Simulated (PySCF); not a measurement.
# C5H9NO2: results and run times by method

C5H9NO2 (SMILES CC1COC1C(N)=O) has 17 atoms, and is taken here as neutral and with spin multiplicity 1. An NMR calculation at the PBE0/pcSseg-1 level (181 basis functions) finished in 32 s in PySCF, on 1 thread of an Arm Neoverse V1. Every run below took under a minute.

Neighbour distances include: C–O 1.21 to 1.43 Å, C–N 1.34 Å, C–C 1.51 to 1.54 Å, N–H 1.01 Å. NMR calculations, computed with PySCF 2.14.0 (with in-house routines). Settings: density fitting. Each one ran with 1 thread of an Arm Neoverse V1.
- revPBE (pcseg-1, 157 functions; continuum solvent, methanol): 17 s; mean C shielding 110.8 ppm, mean H shielding 28.15 ppm, HOMO–LUMO gap 5.25 eV
- PBE0 (pcSseg-1, 181 functions; also field gradients and fields on a grid): 32 s; mean C shielding 106.6 ppm, mean H shielding 28.16 ppm, HOMO–LUMO gap 7.79 eV

No ratio is drawn from the two times, since the runs differ in settings.

Times are wall-clock times, each measured once on a shared host, where other jobs can slow it. Results belong to these settings; their convergence is not shown here.
